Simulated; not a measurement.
# Timings for C3H10GeOSi: r²SCAN, CCSD(T) and more

C3H10GeOSi (SMILES C=[CH][GeH2][O][SiH2]C) has 16 atoms, and is taken here as neutral and with spin multiplicity 1. A run at the CCSD(T)/def2-SVP level (156 basis functions) took 35 s, on 4 threads of an Arm Neoverse V2. Every run below took under a minute.

Neighbour distances include: Ge–O 1.80 Å, Ge–C 1.95 Å, Si–O 1.68 Å, Si–C 1.88 Å. Single points, run with an electronic-structure code. Each run used 4 threads of an Arm Neoverse V2.
- PBE0 (def2-SVPD, 225 functions; also forces): 6.9 s; energy −2560.99257 hartree, HOMO–LUMO gap 7.12 eV, dipole 2.11 D
- MP2 (def2-TZVPP, 354 functions; 18 frozen orbitals): 10 s; energy −2559.85655 hartree, correlation energy −1.12367 hartree
- CCSD(T) (def2-SVP, 156 functions; 18 frozen orbitals): 35 s; energy −2559.15543 hartree, correlation energy −1.02054 hartree

No ratio to PBE0/def2-SVPD is drawn for MP2/def2-TZVPP or CCSD(T)/def2-SVP, since the runs differ in settings.

Another geometry was used too. Neighbour distances include: Ge–O 1.75 Å, Ge–C 1.95 Å, Si–O 1.63 Å, Si–C 1.90 Å. Single point, run with an electronic-structure code. Settings: def2-SVP (156 functions); no search from other starts. r²SCAN-D4 took 1.8 s on 4 threads of an Arm Neoverse V2. Result: energy −2561.44386 hartree.

The CCSD(T)/def2-SVP run was launched with `dft run input.yaml --threads 4 --pin off --max-ram 7830MiB --events-out events.jsonl --progress --plain --runs-dir runs`.

Times are wall-clock times, each measured once on a shared host, where other jobs can slow it. The program was a development build of December 2026, and later builds may differ in speed. Unless noted, its times include a search for a lower state from other starts. The results hold for the settings shown, and need not be converged.
